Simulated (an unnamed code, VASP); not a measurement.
# What LDA and r²SCAN cost for MoC

The system is a crystal of composition MoC. A run at the r²SCAN level (2 atoms, 8×8×8 k mesh) took 25 s in VASP, with 1 MPI rank on an Intel Xeon Platinum 8488C (Sapphire Rapids).

Cell: 2 atoms, space group Fm-3m, edges of 3.099 Å, angles of 60°, 10.53 Å³ per atom. Single points, computed with VASP 6.6.1. Settings: plane waves to 520 eV with PAW (C, Mo_sv); no spin polarisation.
- LDA (8×8×8 mesh; also fields on a grid): 5.4 s with 1 MPI rank on an Intel Xeon Platinum 8375C (Ice Lake); no gap, pressure −15.6 GPa
- PBEsol (18×18×18 mesh): 26 s with 1 MPI rank on an Intel Xeon Platinum 8488C (Sapphire Rapids); no gap, pressure −11.3 GPa
- r²SCAN (8×8×8 mesh; also fields on a grid): 25 s with 1 MPI rank on an Intel Xeon Platinum 8488C (Sapphire Rapids); no gap, pressure −4.0 GPa

No ratio to LDA is drawn for r²SCAN, since the runs differ in hardware. The time of r²SCAN includes a first step with PBE, which took 4.4 s.

Starting cell: 2 atoms, space group Fm-3m, edges of 3.148 Å, angles of 60°, 11.03 Å³ per atom. Relaxation of cell and atoms, computed with the unnamed code. Further output: DOS, Bader charges, populations and fields on a grid. Settings: plane waves to 500 eV with fully relativistic PAW; a 9×9×9 k mesh; noncollinear spin; started from an earlier run. r²SCAN+SOC result: relaxed volume 10.37 Å³/atom, no gap.

Each step of the r²SCAN run was launched with `mpirun -np 1 vasp_std > vasp.out`.

Times are wall-clock times, each measured once on a host shared with other jobs, which makes it rough. The results hold for the settings shown, and need not be converged.
